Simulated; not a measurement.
# How long does CCSD(T) take for CH3AlOS?

CH3AlOS has 7 atoms, and is taken here as neutral and with spin multiplicity 1. A run at the CCSD(T)/def2-TZVPP level (188 basis functions) took 59 s, on 2 threads of an Arm Neoverse V2.

Neighbour distances include: C–S 1.56 Å, Al–O 2.05 Å, Al–C 1.93 Å, Al–H 1.60 Å. Single points, run with an electronic-structure code. Settings: def2-TZVPP (188 functions). Each one ran with 2 threads of an Arm Neoverse V2.

| Method | Energy (hartree) | Correlation energy (hartree) | HOMO–LUMO gap (eV) | Wall time | Notes |
| --- | --- | --- | --- | --- | --- |
| PBE-D4 | −755.32167 | – | – | 2.5 s |  |
| r²SCAN-D4 | −755.63617 | – | – | 6.0 s |  |
| B3LYP-D4 | −755.79963 | – | – | 2.7 s |  |
| PBE0-D4 | −755.36460 | – | 2.17 | 3.2 s |  |
| ωB97M-V | −755.66208 | – | – | 12 s |  |
| CCSD(T) | −754.62921 | −0.73491 | – | 59 s | 12 frozen orbitals |

At the same numerical settings on the same kind of machine, r²SCAN-D4 took about 2.4 times as long as PBE-D4, ωB97M-V about 4.6 times and CCSD(T) about 23 times.

The CCSD(T) run was launched with `dft run in.yaml --threads 2 --pin off --events-out ev --progress --plain --max-ram 4352MiB`.

Times are wall-clock times, each measured once on a shared host, where other jobs can slow it. The program was a development build of December 2026, and later builds may differ in speed. Unless noted, its times include a search for a lower state from other starts. Results belong to these settings; their convergence is not shown here.
